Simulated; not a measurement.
What PBE and CCSD(T) cost for C2H5ClF2Si

C2H5ClF2Si (SMILES C[SiH](F)C(F)Cl) has 11 atoms, and is taken here as neutral and with spin multiplicity 1. A run at the CCSD(T)/def2-TZVPP level (278 basis functions) finished in 3.3 min, on 4 threads of an Intel Xeon Platinum 8581C (Emerald Rapids). Every run below took under five minutes.

Neighbour distances include: Si–F 1.60 Å, C–Cl 1.78 Å, Si–C 1.84 to 1.91 Å, C–F 1.37 Å. Single points, run with an electronic-structure code. Each one ran with 4 threads of an Intel Xeon Platinum 8581C (Emerald Rapids).

Method     Basis                       Energy (hartree)  Correlation energy (hartree)  HOMO–LUMO gap (eV)  Dipole (D)  Wall time  Notes
PBE-D4     def2-TZVPP (278 functions)  −1028.19072       –                             5.98                1.27        2.2 s      also forces
r²SCAN-D4  def2-TZVPP (278 functions)  −1028.63591       –                             6.61                1.36        3.8 s      also forces
B3LYP-D4   def2-TZVPP (278 functions)  −1028.87256       –                             7.93                1.33        4.6 s      also forces
PBE0-D4    def2-TZVPP (278 functions)  −1028.26574       –                             8.39                –           3.1 s
ωB97X-V    def2-TZVPP (278 functions)  −1028.61716       –                             12.96               –           6.5 s
B2PLYP     def2-TZVPP (278 functions)  −1028.38989       –                             –                   –           5.5 s      14 frozen orbitals
MP2        def2-QZVPP (518 functions)  −1027.45854       −1.25023                      –                   –           23 s       14 frozen orbitals
CCSD(T)    def2-TZVPP (278 functions)  −1027.41312       −1.23946                      –                   –           3.3 min    14 frozen orbitals

On like hardware and at like settings, r²SCAN-D4/def2-TZVPP took about 1.7 times as long as PBE-D4/def2-TZVPP, and B3LYP-D4/def2-TZVPP about 2.1 times. No ratio to PBE-D4/def2-TZVPP is drawn for the other higher levels, since the runs differ in settings.

The CCSD(T)/def2-TZVPP run was launched with:
    dft run in.yaml --threads 4 --pin off --events-out ev --progress --plain --max-ram 10444MiB

Times are wall-clock times, each measured once on a shared host, where other jobs can slow it. The times of the program are those of a development build of December 2026. Unless noted, its times include a search for a lower state from other starts. The results hold for the settings shown, and need not be converged.
